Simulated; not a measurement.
What BLYP and BHLYP cost for C3H7FSi

C3H7FSi (SMILES CC(C)[Si]F) has 12 atoms, and is taken here as neutral and with spin multiplicity 3, which need not be its ground state. A run at the BHLYP-D4/ANO-RCC-VTZP level (252 basis functions) took 13 s, on 4 threads of an Arm Neoverse V2.

Neighbour distances: Si–F 1.62 Å, Si–C 1.90 Å, C–C 1.52 to 1.53 Å, C–H 1.09 to 1.10 Å. Single points, run with an electronic-structure code. Settings: unrestricted. Each run used 4 threads of an Arm Neoverse V2.

Method    Basis                         Energy (hartree)  Dipole (D)  Wall time  Notes
BLYP-D4   def2-mTZVPP (143 functions)   −507.84092        –           7.5 s
BHLYP-D4  ANO-RCC-VTZP (252 functions)  −508.56609        2.09        13 s       no search from other starts; also forces

No ratio is drawn from the two times, since the runs differ in settings.

The BHLYP-D4/ANO-RCC-VTZP run was launched with:
    dft run in.yaml --threads 4 --pin off --events-out ev --progress --plain --max-ram 10444MiB

Times are wall-clock times, each measured once on a host shared with other jobs, which makes it rough. The program was a development build of December 2026, and later builds may differ in speed. Unless noted, its times include a search for a lower state from other starts. Results belong to these settings; their convergence is not shown here.
